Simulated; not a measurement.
# The cost of calculations on SiSbH4SeF

SiSbH4SeF (SMILES F[SiH2][SbH][SeH]) has 8 atoms, and is taken here as neutral and with spin multiplicity 1. A run at the CCSD(T)/def2-TZVPP level (227 basis functions) took 57 s, on 4 threads of an AMD EPYC 9R45 (Zen 5). Every run below took under a minute.

Neighbour distances include: Sb–Se 2.57 Å, Si–Sb 2.57 Å, Si–F 1.60 Å, Sb–H 1.71 Å. Single points, run with an electronic-structure code. Settings: core potential. Each run used 4 threads of an AMD EPYC 9R45 (Zen 5).

| Method | Basis | Energy (hartree) | Correlation energy (hartree) | HOMO–LUMO gap (eV) | Dipole (D) | Wall time | Notes |
| --- | --- | --- | --- | --- | --- | --- | --- |
| LDA | def2-TZVPP (227 functions) | −3028.08182 | – | 3.34 | – | 0.50 s |  |
| BLYP-D4 | def2-TZVPP (227 functions) | −3033.67852 | – | 3.37 | – | 0.75 s |  |
| B97M-V | def2-TZVPP (227 functions) | −3033.13879 | – | 3.98 | – | 3.1 s |  |
| r²SCAN-D4 | def2-TZVPP (227 functions) | −3033.70826 | – | 3.85 | 1.48 | 1.5 s | also forces |
| BHLYP-D4 | def2-TZVPP (227 functions) | −3033.58751 | – | 7.04 | – | 1.2 s |  |
| HSE06-D4 | def2-TZVPP (227 functions) | −3033.19125 | – | 4.53 | – | 1.4 s |  |
| PBE0-D4 | def2-TZVPP (227 functions) | −3033.20105 | – | 5.28 | – | 1.1 s |  |
| PBE-QIDH | def2-TZVPP (227 functions) | −3032.58029 | – | – | – | 2.1 s | 19 frozen orbitals |
| MP2 | def2-QZVPP (418 functions) | −3031.59013 | −1.57510 | – | – | 7.0 s | 19 frozen orbitals |
| RPA@PBE | def2-TZVPP (227 functions) | −3031.39979 | −1.51589 | – | – | 1.9 s | 19 frozen orbitals |
| CCSD(T) | def2-TZVPP (227 functions) | −3031.00008 | −1.04882 | – | – | 57 s | 19 frozen orbitals |

On like hardware and at like settings, PBE-QIDH/def2-TZVPP took about 0.68 times as long as B97M-V/def2-TZVPP, RPA@PBE/def2-TZVPP about 0.60 times and CCSD(T)/def2-TZVPP about 18 times. A ratio under one can come from fewer iterations or a quieter host. No ratio to B97M-V/def2-TZVPP is drawn for MP2/def2-QZVPP, since the runs differ in settings.

The CCSD(T)/def2-TZVPP run was launched with `dft run in.yaml --threads 4 --pin off --events-out ev --progress --plain --max-ram 10444MiB`.

Each time is the wall time of a single run on a shared host, where other jobs can slow it. The times of the program are those of a development build of December 2026. Unless noted, its times include a search for a lower state from other starts. Results belong to these settings; their convergence is not shown here.
